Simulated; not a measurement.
# What PBE and r²SCAN cost for Hg2SO

The system is a crystal of composition Hg2SO. A run at the r²SCAN level (8 atoms, 6×6×6 k mesh) took 24 s, on 2 threads of an Arm Neoverse V2. Every run below took under a minute.

Cell: 8 atoms, space group I-42d, edges of 6.816 Å, angles of 132°, 132° and 70.2°, 21.43 Å³ per atom. Single points with forces and stress, run with an electronic-structure code. Settings: a 6×6×6 k mesh; no spin polarisation. Hardware for each run: 2 threads of an Arm Neoverse V2.

| Method | Basis | Gap (eV) | Pressure (GPa) | Largest force (eV/Å) | Wall time | Notes |
| --- | --- | --- | --- | --- | --- | --- |
| PBE | PAW, 420 eV | none | 2.6 | 0.123 | 14 s | also bands on a path |
| r²SCAN | PAW, 500 eV | 0.03 | 0.0 | 0.004 | 24 s |  |

No ratio is drawn from the two times, since the runs differ in settings.

The r²SCAN run was launched with `dft run input.yaml --threads 2 --pin off --max-ram 3686MiB --backend cpu --events-out ev --progress --plain --runs-dir out`.

Times are wall-clock times, each measured once on a shared host, where other jobs can slow it. The program was a development build of December 2026, and later builds may differ in speed. Gaps are read on the k mesh, which can miss the band edges. Results belong to these settings; their convergence is not shown here.
